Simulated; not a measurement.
# How long does r²SCAN take for CHBCl2F2?

CHBCl2F2 (SMILES F[BH-](F)[C+](Cl)Cl) has 7 atoms, and is taken here as neutral and with spin multiplicity 1. A run at the r²SCAN-D4/def2-SVP level (97 basis functions) took 1.6 s, on 1 thread of an Intel Xeon 6975P-C (Granite Rapids). Every run below took under ten seconds.

Neighbour distances: C–Cl 1.67 Å, B–F 1.36 Å, B–C 1.62 Å, B–H 1.24 Å. Single points, run with an electronic-structure code. Hardware for each run: 1 thread of an Intel Xeon 6975P-C (Granite Rapids).

| Method | Basis | Energy (hartree) | HOMO–LUMO gap (eV) | Wall time | Notes |
| --- | --- | --- | --- | --- | --- |
| r²SCAN-D4 | def2-SVP (97 functions) | −1183.00699 | 2.47 | 1.6 s | no search from other starts |
| HF | STO-3G (39 functions) | −1167.53689 | – | 0.20 s |  |

No ratio is drawn from the two times, since the runs differ in settings.

The r²SCAN-D4/def2-SVP run was launched with `dft run input.yaml --threads 1 --pin off --max-ram 2610MiB --events-out events.jsonl --progress --plain --runs-dir runs`.

Times are wall-clock times, each measured once on a host shared with other jobs, which makes it rough. The program was a development build of December 2026, and later builds may differ in speed. Unless noted, its times include a search for a lower state from other starts. Results belong to these settings; their convergence is not shown here.
